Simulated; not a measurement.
# SiSbNS at 2 levels of theory: results, times and hardware

SiSbNS (SMILES [n]12[si-]3[s+]1[Sb]23) has 4 atoms, and is taken here as neutral and with spin multiplicity 1. A run at the r²SCAN-D4/def2-SVP level (76 basis functions) took 2.5 s, on 1 thread of an Arm Neoverse V1. Every run below took under ten seconds.

Neighbour distances include: Sb–S 2.45 Å, Si–Sb 2.63 Å, Sb–N 2.14 Å, Si–S 2.31 Å. Single points, computed with an electronic-structure code. Hardware for each run: 1 thread of an Arm Neoverse V1.

| Method | Basis | Energy (hartree) | HOMO–LUMO gap (eV) | Wall time | Notes |
| --- | --- | --- | --- | --- | --- |
| r²SCAN-D4 | def2-SVP (76 functions) | −982.40464 | 2.26 | 2.5 s | no search from other starts; core potential |
| HF | STO-3G (50 functions) | −6983.83400 | – | 0.69 s |  |

No cost ratio is given, since the runs differ in settings.

The r²SCAN-D4/def2-SVP run was launched with `dft run input.yaml --threads 1 --pin off --max-ram 2610MiB --events-out events.jsonl --progress --plain --runs-dir runs`.

Each time is the wall time of a single run on a shared host, where other jobs can slow it. The program was a development build of December 2026, and later builds may differ in speed. Unless noted, its times include a search for a lower state from other starts. The results hold for the settings shown, and need not be converged.
